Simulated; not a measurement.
# Ta5BGe3 at 2 levels of theory: results, times and hardware

The system is a crystal of composition Ta5BGe3. A run at the r²SCAN level (18 atoms, 5×5×6 k mesh) needed 56 s, on 1 thread of an Intel Xeon 6975P-C (Granite Rapids). Every run below took under a minute.

Cell: 18 atoms, space group P6_3/mcm, edges of 7.686, 7.686 and 5.340 Å, angles of 90°, 90° and 120°, 15.18 Å³ per atom. Single points with forces and stress, run with an electronic-structure code. Settings: no spin polarisation.

| Method | Basis | k mesh | Gap (eV) | Pressure (GPa) | Largest force (eV/Å) | Wall time | Hardware | Notes |
| --- | --- | --- | --- | --- | --- | --- | --- | --- |
| PBE | PAW, 420 eV | 3×3×4 | none | 3.2 | 0.042 | 22 s | 1 thread, Arm Neoverse V1 |  |
| r²SCAN | PAW, 500 eV | 5×5×6 | none | −0.5 | 0.017 | 56 s | 1 thread, Intel Xeon 6975P-C (Granite Rapids) | also populations and field gradients |

No cost ratio is given, since the runs differ in hardware and settings.

The r²SCAN run was launched with `dft run input.yaml --threads 1 --pin off --max-ram 2560MiB --backend cpu --events-out ev --progress --plain --runs-dir out`.

Times are wall-clock times, each measured once on a shared host, where other jobs can slow it. The program was a development build of December 2026, and later builds may differ in speed. Results belong to these settings; their convergence is not shown here.
